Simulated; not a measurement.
# How long does PBE0 take for C6H12N2Pt?

C6H12N2Pt has 21 atoms, and is taken here as neutral and with spin multiplicity 3, which need not be its ground state. A run at the PBE0-D4/def2-TZVP level (360 basis functions) took 22 s, on 4 threads of an Arm Neoverse V2, building on an earlier run. Every run below took under a minute.

Neighbour distances: Pt–C 1.95 to 2.17 Å, C–N 1.18 to 1.40 Å, C–H 1.10 Å. Single points, run with an electronic-structure code. Settings: def2-TZVP (360 functions); unrestricted; no search from other starts; core potential; started from an earlier run. Hardware for each run: 4 threads of an Arm Neoverse V2.
- PBE-D4: 9.0 s; energy −464.37878 hartree
- r²SCAN-D4: 20 s; energy −464.61614 hartree
- BHLYP-D4: 26 s; energy −464.38207 hartree
- CAM-B3LYP-D4: 31 s; energy −464.51897 hartree
- PBE0-D4: 22 s; energy −464.33599 hartree

No ratio to PBE-D4 is drawn for the higher levels, because of a start from an earlier run.

The PBE0-D4 run was launched with `dft run in.yaml --threads 4 --pin off --events-out ev --progress --plain --max-ram 8704MiB`.

Each time is the wall time of a single run on a host shared with other jobs, which makes it rough. The times of the program are those of a development build of December 2026. Results belong to these settings; their convergence is not shown here.
